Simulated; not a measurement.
# RuBr3: results and run times by method

RuBr3 has 4 atoms, and is taken here with a charge of −1 and with spin multiplicity 3, which need not be its ground state. A run at the PBE0-D4/def2-TZVPD level (211 basis functions) needed 43 s, on 4 threads of an Arm Neoverse V1.

Neighbour distances: Ru–Br 2.35 Å. Single points, run with an electronic-structure code. Settings: def2-TZVPD (211 functions); unrestricted; no search from other starts; core potential. Each run used 4 threads of an Arm Neoverse V1.

| Method | Energy (hartree) | Wall time | Notes |
| --- | --- | --- | --- |
| PBE-D4 | −7816.44539 | 19 s | started from an earlier run |
| r²SCAN-D4 | −7817.57349 | 47 s | started from an earlier run |
| PBE0-D4 | −7816.67060 | 43 s |  |

No ratio to PBE-D4 is drawn for r²SCAN-D4 or PBE0-D4, because of different settings or a start from an earlier run. ⟨S²⟩ of the unrestricted determinant reaches 2.72, against 2.00 for a pure spin state.

The PBE0-D4 run was launched with `dft run in.yaml --threads 4 --pin off --events-out ev --progress --plain --max-ram 4787MiB`.

Times are wall-clock times, each measured once on a shared host, where other jobs can slow it. The times of the program are those of a development build of December 2026. The results hold for the settings shown, and need not be converged.
